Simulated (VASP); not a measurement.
# What PBE and r²SCAN cost for NaVN2

The system is a crystal of composition NaVN2. A run at the r²SCAN level (4 atoms, 10×10×10 k mesh) finished in 6.2 min in VASP, with 1 MPI rank on an Intel Xeon.

Cell: 4 atoms, space group R3m, edges of 2.910, 2.910 and 6.320 Å, angles of 103.3°, 103.3° and 60°, 11.17 Å³ per atom. Single points with forces and stress, computed with VASP 6.6.1. Settings: no spin polarisation. Hardware for each run: 1 MPI rank on an Intel Xeon.

| Method | Basis | k mesh | Gap (eV) | Pressure (GPa) | Largest force (eV/Å) | Wall time | Notes |
| --- | --- | --- | --- | --- | --- | --- | --- |
| PBE+U | PAW (N, Na_pv, V_sv), 600 eV | 7×7×7 | 0.09 | −3.1 | 1.149 | 41 s | U = 4 eV on V |
| r²SCAN | PAW (N, Na_pv, V_sv), 660 eV | 10×10×10 | none | −10.7 | 1.375 | 6.2 min |  |

No ratio is drawn from the two times, since the runs differ in settings. The forces show that the atoms are well away from equilibrium. The time of r²SCAN includes a first step with PBE, which took 2.2 min.

Each step of the r²SCAN run was launched with `mpirun -np 1 vasp_std > vasp.out`.

Each time is the wall time of a single run on a host shared with other jobs, which makes it rough. Gaps are read on the k mesh, which can miss the band edges. The results hold for the settings shown, and need not be converged.
